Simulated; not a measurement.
# How long does CCSD(T) take for CH5AlSeSi?

CH5AlSeSi has 9 atoms, and is taken here as neutral and with spin multiplicity 1. A run at the CCSD(T)/def2-TZVPP level (233 basis functions) took 99 s, on 4 threads of an Arm Neoverse V1. Every run below took under five minutes.

Neighbour distances include: Si–Se 2.27 Å, Al–Se 2.58 Å, C–Se 2.12 Å, Si–C 1.82 Å. Single points, computed with an electronic-structure code. Hardware for each run: 4 threads of an Arm Neoverse V1.

| Method | Basis | Energy (hartree) | Correlation energy (hartree) | HOMO–LUMO gap (eV) | Dipole (D) | Wall time | Notes |
| --- | --- | --- | --- | --- | --- | --- | --- |
| PBE-D4 | def2-TZVPP (233 functions) | −2973.92202 | – | 4.19 | 2.41 | 2.6 s | also forces |
| r²SCAN-D4 | def2-TZVPP (233 functions) | −2974.53438 | – | 4.64 | 2.53 | 5.5 s | also forces |
| PBE0-D4 | def2-TZVPP (233 functions) | −2974.05686 | – | 6.21 | – | 3.4 s |  |
| ωB97M-V | def2-TZVPP (233 functions) | −2974.42097 | – | 10.07 | 2.58 | 12 s | also forces |
| ωB97X-V | def2-TZVPP (233 functions) | −2974.30087 | – | 10.47 | – | 8.5 s |  |
| B2PLYP | def2-TZVPP (233 functions) | −2973.96279 | – | – | – | 6.0 s | 20 frozen orbitals |
| MP2 | def2-QZVPP (436 functions) | −2972.54057 | −0.97414 | – | – | 21 s | 20 frozen orbitals |
| CCSD(T) | def2-TZVPP (233 functions) | −2972.21268 | −0.71114 | – | – | 99 s | 20 frozen orbitals |

On like hardware and at like settings, r²SCAN-D4/def2-TZVPP took about 2.2 times as long as PBE-D4/def2-TZVPP, and ωB97M-V/def2-TZVPP about 4.7 times. No ratio to PBE-D4/def2-TZVPP is drawn for the other higher levels, since the runs differ in settings.

The CCSD(T)/def2-TZVPP run was launched with `dft run in.yaml --threads 4 --pin off --events-out ev --progress --plain --max-ram 10444MiB`.

Each time is the wall time of a single run on a shared host, where other jobs can slow it. The program was a development build of December 2026, and later builds may differ in speed. Unless noted, its times include a search for a lower state from other starts. Results belong to these settings; their convergence is not shown here.
